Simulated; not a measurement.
# The cost of calculations on C4H10CaO

C4H10CaO has 16 atoms, and is taken here as neutral and with spin multiplicity 1. A run at the r²SCAN-D4/def2-SVP level (144 basis functions) needed 12 s, on 2 threads of an AMD EPYC (Zen 3). Every run below took under a minute.

Neighbour distances include: Ca–O 1.89 Å, Ca–C 2.85 Å, C–O 1.38 Å, C–C 1.52 to 1.53 Å. Single points, computed with an electronic-structure code. Each run used 2 threads of an AMD EPYC (Zen 3).
- r²SCAN-D4 (def2-SVP, 144 functions; no search from other starts): 12 s; energy −910.81091 hartree
- HF (STO-3G, 48 functions): 1.9 s; energy −899.10911 hartree

No cost ratio is given, since the runs differ in settings.

The r²SCAN-D4/def2-SVP run was launched with `dft run input.yaml --threads 2 --pin off --max-ram 4350MiB --events-out events.jsonl --progress --plain --runs-dir runs`.

Times are wall-clock times, each measured once on a shared host, where other jobs can slow it. The times of the program are those of a development build of December 2026. Unless noted, its times include a search for a lower state from other starts. The results hold for the settings shown, and need not be converged.
